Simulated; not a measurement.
How long does r²SCAN take for CHBrLiSi?

CHBrLiSi (SMILES [Li][Si+]=CBr) has 5 atoms, and is taken here with a charge of +1 and with spin multiplicity 1. A run at the r²SCAN-D4/def2-SVP level (78 basis functions) finished in 6.0 s, on 1 thread of an AMD EPYC (Zen 3). Every run below took under ten seconds.

Neighbour distances: C–Br 1.92 Å, Si–C 1.77 Å, Li–Si 2.59 Å, C–H 1.08 Å. Single points, computed with an electronic-structure code. Each one ran with 1 thread of an AMD EPYC (Zen 3).

Method     Basis                    Energy (hartree)  Wall time  Notes
r²SCAN-D4  def2-SVP (78 functions)  −2909.06642       6.0 s      no search from other starts
HF         STO-3G (38 functions)    −2875.35400       1.7 s

No cost ratio is given, since the runs differ in settings.

The r²SCAN-D4/def2-SVP run was launched with:
    dft run input.yaml --threads 1 --pin off --max-ram 2610MiB --events-out events.jsonl --progress --plain --runs-dir runs

Each time is the wall time of a single run on a host shared with other jobs, which makes it rough. The program was a development build of December 2026, and later builds may differ in speed. Unless noted, its times include a search for a lower state from other starts. The results hold for the settings shown, and need not be converged.
